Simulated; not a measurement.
# What PBE and HSE06 cost for HfTiO4

The system is a crystal of composition HfTiO4. A run at the HSE06 level (12 atoms, 4×4×2 k mesh) finished in 48 s, on one NVIDIA H100 GPU and 2 threads of an AMD EPYC 7R13 (Zen 3). Every run below took under a minute.

Cell: 12 atoms, space group P-42_1m, edges of 4.718, 4.718 and 6.183 Å, angles of 90°, 11.47 Å³ per atom. Single points with forces, stress and bands on a path, run with an electronic-structure code. Settings: no spin polarisation. Hardware for each run: one NVIDIA H100 GPU and 2 threads of an AMD EPYC 7R13 (Zen 3).

| Method | Basis | k mesh | Gap (eV) | Pressure (GPa) | Largest force (eV/Å) | Wall time | Notes |
| --- | --- | --- | --- | --- | --- | --- | --- |
| PBE | PAW, 420 eV | 6×6×4 | 2.37 | 5.1 | 0.069 | 10 s |  |
| r²SCAN | PAW, 500 eV | 6×6×4 | 2.72 | 0.0 | 0.004 | 9.0 s | also fields on a grid |
| HSE06 | PAW, 420 eV | 4×4×2 | 3.94 | −1.1 | 0.214 | 48 s |  |
| PBE0 | PAW, 420 eV | 4×4×2 | 4.70 | −1.1 | 0.222 | 54 s | also fields on a grid |

No ratio to PBE is drawn for r²SCAN, HSE06 or PBE0, since the runs differ in settings.

Starting cell: 12 atoms, space group P-42_1m, edges of 4.764, 4.764 and 6.211 Å, angles of 90°, 11.75 Å³ per atom. Relaxations of cell and atoms, run with an electronic-structure code. Settings: a 6×6×4 k mesh; no spin polarisation. Each run used one NVIDIA H100 GPU and 2 threads of an AMD EPYC 7R13 (Zen 3).

| Method | Basis | Relaxed volume (Å³/atom) | Gap (eV) | Wall time | Notes |
| --- | --- | --- | --- | --- | --- |
| PBEsol | PAW, 420 eV | 11.39 | 2.37 | 23 s | also fields on a grid |
| r²SCAN | PAW, 500 eV | 11.47 | 2.72 | 15 s |  |

No ratio is drawn from the two times, since the runs differ in settings.

Each time is the wall time of a single run on a shared host, where other jobs can slow it. Other jobs may have used the GPU too. The program was a development build of December 2026, and later builds may differ in speed. Gaps are read on the k mesh, which can miss the band edges. The results hold for the settings shown, and need not be converged.
